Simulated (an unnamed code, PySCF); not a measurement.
# C3H5ClN2Si at 4 levels of theory: results, times and hardware

C3H5ClN2Si (SMILES [SiH3]n1cc(Cl)cn1) has 12 atoms, and is taken here as neutral and with spin multiplicity 1. A run at the CCSD(T)/def2-SVP level (131 basis functions) took 30 s in the unnamed code, on 2 threads of an Arm Neoverse V2.

Neighbour distances include: C–Cl 1.73 Å, Si–N 1.79 Å, N–N 1.36 Å, C–N 1.32 to 1.37 Å. Single points, computed with the unnamed code. Each one ran with 2 threads of an Arm Neoverse V2.

| Method | Basis | Energy (hartree) | Correlation energy (hartree) | Wall time | Notes |
| --- | --- | --- | --- | --- | --- |
| MP2 | def2-TZVPP (309 functions) | −975.12054 | −1.18969 | 16 s | 15 frozen orbitals |
| CCSD(T) | def2-SVP (131 functions) | −974.45057 | −1.03746 | 30 s | 15 frozen orbitals |

No cost ratio is given, since the runs differ in settings.

Another geometry was used too. Neighbour distances include: C–Cl 1.71 Å, Si–N 1.76 Å, N–N 1.34 Å, C–N 1.31 to 1.35 Å. NMR calculation, computed with PySCF 2.14.0 (with in-house routines). Settings: pcSseg-1 (158 functions); density fitting; B3LYP. Result: mean C shielding 44.5 ppm, mean H shielding 25.76 ppm, HOMO–LUMO gap 6.49 eV.

Neighbour distances include: C–Cl 1.71 Å, Si–N 1.76 Å, N–N 1.34 Å, C–N 1.31 to 1.35 Å. Single point, computed with the unnamed code. Settings: def2-SVP (131 functions); no search from other starts. r²SCAN-D4 took 2.8 s on 2 threads of an Arm Neoverse V2. Result: energy −975.92214 hartree, HOMO–LUMO gap 5.22 eV.

The CCSD(T)/def2-SVP run was launched with `dft run input.yaml --threads 2 --pin off --max-ram 5220MiB --events-out events.jsonl --progress --plain --runs-dir runs`.

Times are wall-clock times, each measured once on a shared host, where other jobs can slow it. The unnamed code was a development build of December 2026, and later builds may differ in speed. Unless noted, its times include a search for a lower state from other starts. Results belong to these settings; their convergence is not shown here.
